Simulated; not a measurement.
# The cost of calculations on C6H7FO

C6H7FO (SMILES C#CC1COC(F)C1) has 15 atoms, and is taken here as neutral and with spin multiplicity 3, which need not be its ground state. A run at the PBE0/def2-SVPD level (222 basis functions) needed 1.7 min, on 2 threads of an Intel Xeon at 2.5 GHz (Skylake/Cascade Lake). Every run below took under five minutes.

Neighbour distances: C–F 1.38 Å, C–O 1.37 to 1.42 Å, C–C 1.21 to 1.54 Å, C–H 1.07 to 1.10 Å. Single point, computed with an electronic-structure code. Settings: def2-SVPD (222 functions); unrestricted. PBE0 took 1.7 min on 2 threads of an Intel Xeon at 2.5 GHz (Skylake/Cascade Lake). Result: energy −406.91296 hartree.

Another geometry was used too. Neighbour distances: C–F 1.39 Å, C–O 1.37 to 1.43 Å, C–C 1.20 to 1.55 Å, C–H 1.05 to 1.10 Å. Single point, run with an electronic-structure code. Settings: def2-SVP (147 functions); unrestricted; no search from other starts. r²SCAN-D4 took 26 s on 2 threads of an Intel Xeon at 2.5 GHz (Skylake/Cascade Lake). Result: energy −407.11005 hartree.

The PBE0/def2-SVPD run was launched with `dft run input.yaml --threads 2 --pin off --max-ram 5220MiB --events-out events.jsonl --progress --plain --runs-dir runs`.

Times are wall-clock times, each measured once on a shared host, where other jobs can slow it. The times of the program are those of a development build of December 2026. Unless noted, its times include a search for a lower state from other starts. The results hold for the settings shown, and need not be converged.
